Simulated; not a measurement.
# What PBE and CCSD(T) cost for C4H7Ga

C4H7Ga has 12 atoms, and is taken here as neutral and with spin multiplicity 1. A run at the CCSD(T)/def2-TZVPP level (270 basis functions) needed 5.5 min, on 4 threads of an Arm Neoverse V1. Every run below took under ten minutes.

Neighbour distances: Ga–C 2.00 Å, C–C 1.22 to 1.45 Å, C–H 1.09 Å. No bond of normal length joins C3H3Ga and CH4, which come within 2.95 Å. Single points, run with an electronic-structure code. Each run used 4 threads of an Arm Neoverse V1.

| Method | Basis | Energy (hartree) | Correlation energy (hartree) | HOMO–LUMO gap (eV) | Dipole (D) | Wall time | Notes |
| --- | --- | --- | --- | --- | --- | --- | --- |
| PBE-D4 | def2-TZVPP (270 functions) | −2080.98289 | – | 3.21 | 1.52 | 3.3 s | also forces |
| r²SCAN-D4 | def2-TZVPP (270 functions) | −2081.37364 | – | 3.62 | 1.63 | 6.0 s | also forces |
| B3LYP-D4 | def2-TZVPP (270 functions) | −2081.56778 | – | 4.61 | 1.28 | 6.5 s | also forces |
| PBE0-D4 | def2-TZVPP (270 functions) | −2081.03842 | – | 4.94 | – | 4.2 s |  |
| ωB97X-V | def2-TZVPP (270 functions) | −2081.25687 | – | 9.03 | – | 10 s |  |
| B2PLYP | def2-TZVPP (270 functions) | −2080.97952 | – | – | – | 8.0 s | 13 frozen orbitals |
| MP2 | def2-QZVPP (527 functions) | −2080.00690 | −1.15658 | – | – | 34 s | 13 frozen orbitals |
| CCSD(T) | def2-TZVPP (270 functions) | −2079.74782 | −0.94425 | – | – | 5.5 min | 13 frozen orbitals |

At the same numerical settings on the same kind of machine, r²SCAN-D4/def2-TZVPP took about 1.8 times as long as PBE-D4/def2-TZVPP, and B3LYP-D4/def2-TZVPP about 2.0 times. No ratio to PBE-D4/def2-TZVPP is drawn for the other higher levels, since the runs differ in settings.

The CCSD(T)/def2-TZVPP run was launched with `dft run in.yaml --threads 4 --pin off --events-out ev --progress --plain --max-ram 10444MiB`.

Each time is the wall time of a single run on a host shared with other jobs, which makes it rough. The times of the program are those of a development build of December 2026. Unless noted, its times include a search for a lower state from other starts. Results belong to these settings; their convergence is not shown here.
